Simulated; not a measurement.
# CAgFO: results and run times by method

CAgFO (SMILES O=[C](F)[Ag]) has 4 atoms, and is taken here as neutral and with spin multiplicity 1. A run at the CCSD(T)/def2-TZVPP level (149 basis functions) needed 5.2 min, on 1 thread of an AMD EPYC (Zen 3). Every run below took under ten minutes.

Neighbour distances: Ag–C 2.06 Å, C–F 1.37 Å, C–O 1.18 Å. Single points, computed with an electronic-structure code. Settings: core potential. Each one ran with 1 thread of an AMD EPYC (Zen 3).
- PBE0 (def2-TZVPD, 157 functions; also forces): 13 s; energy −360.02092 hartree, HOMO–LUMO gap 4.26 eV, dipole 5.30 D
- CCSD(T) (def2-TZVPP, 149 functions; 3 frozen orbitals): 5.2 min; energy −359.67338 hartree, correlation energy −1.31670 hartree

No cost ratio is given, since the runs differ in settings.

Another geometry was used too. Neighbour distances: Ag–C 2.12 Å, C–F 1.42 Å, C–O 1.19 Å. Single point, run with an electronic-structure code. Settings: def2-SVP (73 functions); no search from other starts; core potential. r²SCAN-D4 took 4.5 s on 1 thread of an AMD EPYC (Zen 3). Result: energy −359.89886 hartree.

The CCSD(T)/def2-TZVPP run was launched with `dft run input.yaml --threads 1 --pin off --max-ram 2610MiB --events-out events.jsonl --progress --plain --runs-dir runs`.

Times are wall-clock times, each measured once on a shared host, where other jobs can slow it. The program was a development build of December 2026, and later builds may differ in speed. Unless noted, its times include a search for a lower state from other starts. The results hold for the settings shown, and need not be converged.
